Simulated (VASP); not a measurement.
# The cost of calculations on ZrIrP

The system is a crystal of composition ZrIrP. A relaxation of cell and atoms at the HSE06 level (3 atoms, 4×4×4 k mesh) needed 36 min in VASP, with 1 MPI rank on an Intel Xeon Platinum 8488C (Sapphire Rapids).

Starting cell: 3 atoms, space group F-43m, edges of 4.269 Å, angles of 60°, 18.34 Å³ per atom. Relaxations of cell and atoms, run with VASP 6.6.1. Settings: a 6×6×6 k mesh; no spin polarisation.

| Method | Basis | Relaxed volume (Å³/atom) | Gap (eV) | Wall time | Hardware |
| --- | --- | --- | --- | --- | --- |
| LDA | PAW (Ir, P, Zr_sv), 500 eV | 17.55 | 1.07 | 31 s | 1 MPI rank, Intel Xeon Platinum 8488C (Sapphire Rapids) |
| PBEsol | PAW (Ir, P, Zr_sv), 500 eV | 17.80 | 1.00 | 36 s | 1 MPI rank, Intel Xeon Platinum 8488C (Sapphire Rapids) |
| r²SCAN | PAW (Ir, P, Zr_sv), 550 eV | 18.14 | 1.17 | 4.6 min | 1 MPI rank, Intel Xeon Platinum 8259CL (Cascade Lake) |

No ratio to LDA is drawn for r²SCAN, since the runs differ in hardware and settings. The time of r²SCAN includes a first relaxation with PBE, which took 40 s.

Starting cell: 3 atoms, space group F-43m, edges of 4.252 Å, angles of 60°, 18.12 Å³ per atom. Relaxation of cell and atoms, run with VASP 6.6.1. Settings: plane waves to 500 eV with PAW (Ir, P, Zr_sv); a 4×4×4 k mesh; no spin polarisation. HSE06 took 36 min with 1 MPI rank on an Intel Xeon Platinum 8488C (Sapphire Rapids). Result: relaxed volume 17.89 Å³/atom, gap 1.71 eV.

The time of HSE06 includes a first relaxation with PBE, which took 16 s.

Each step of the HSE06 run was launched with `mpirun -np 1 vasp_std > vasp.out`.

Each time is the wall time of a single run on a shared host, where other jobs can slow it. Gaps are read on the k mesh, which can miss the band edges. Results belong to these settings; their convergence is not shown here.
